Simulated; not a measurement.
# SiNH2OClF at 2 levels of theory: results, times and hardware

SiNH2OClF (SMILES [NH]O[SiH](F)Cl) has 7 atoms, and is taken here as neutral and with spin multiplicity 2. A run at the r²SCAN-D4/def2-SVP level (88 basis functions) took 4.2 s, on 2 threads of an Arm Neoverse N1. Every run below took under ten seconds.

Neighbour distances include: Si–Cl 1.99 Å, Si–F 1.60 Å, Si–O 1.64 Å, N–O 1.34 Å. Single points, run with an electronic-structure code. Settings: unrestricted. Each run used 2 threads of an Arm Neoverse N1.
- r²SCAN-D4 (def2-SVP, 88 functions; no search from other starts): 4.2 s; energy −980.17643 hartree
- HF (STO-3G, 35 functions): 0.32 s; energy −967.00367 hartree

No ratio is drawn from the two times, since the runs differ in settings.

The r²SCAN-D4/def2-SVP run was launched with `dft run input.yaml --threads 2 --pin off --max-ram 4350MiB --events-out events.jsonl --progress --plain --runs-dir runs`.

Each time is the wall time of a single run on a shared host, where other jobs can slow it. The times of the program are those of a development build of December 2026. Unless noted, its times include a search for a lower state from other starts. The results hold for the settings shown, and need not be converged.
